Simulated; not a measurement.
# How long does HSE06 take for Ga13Al3N16?

The system is a periodic cell of composition Ga13Al3N16. A run at the HSE06 level (128 atoms, 1×1×1 k mesh) took 67 s, on one NVIDIA GB300 GPU and 8 threads of an Arm Neoverse V2.

Cell: 128 atoms, space group P1, edges of 12.658 Å, angles of 60°, 11.20 Å³ per atom. Single point with forces, populations and analysis of states, computed with an electronic-structure code. Settings: plane waves to 420 eV with PAW; a 1×1×1 k mesh; no spin polarisation. HSE06 took 67 s on one NVIDIA GB300 GPU and 8 threads of an Arm Neoverse V2. Result: gap 3.44 eV, largest force 0.082 eV/Å.

Starting cell: 128 atoms, space group P1, edges of 12.658 Å, angles of 60°, 11.20 Å³ per atom. Its atoms' positions may differ from those above. Relaxation of the atoms and part of the cell, computed with an electronic-structure code. Further output: populations. Settings: plane waves to 420 eV with PAW; a 1×1×1 shifted k mesh; no spin polarisation. PBEsol took 7.5 s on one NVIDIA GB300 GPU and 8 threads of an Arm Neoverse V2. Result: relaxed volume 11.20 Å³/atom, gap 3.27 eV.

The HSE06 run was launched with `dft run in.yaml --threads 8 --pin off --max-ram 118750MiB --runs-dir r --events-out ev --progress --plain --backend cuda --devices 0,`.

Each time is the wall time of a single run on a shared host, where other jobs can slow it. Other jobs may have used the GPU too. The times of the program are those of a development build of December 2026. Gaps are read on the k mesh, which can miss the band edges. Results belong to these settings; their convergence is not shown here.
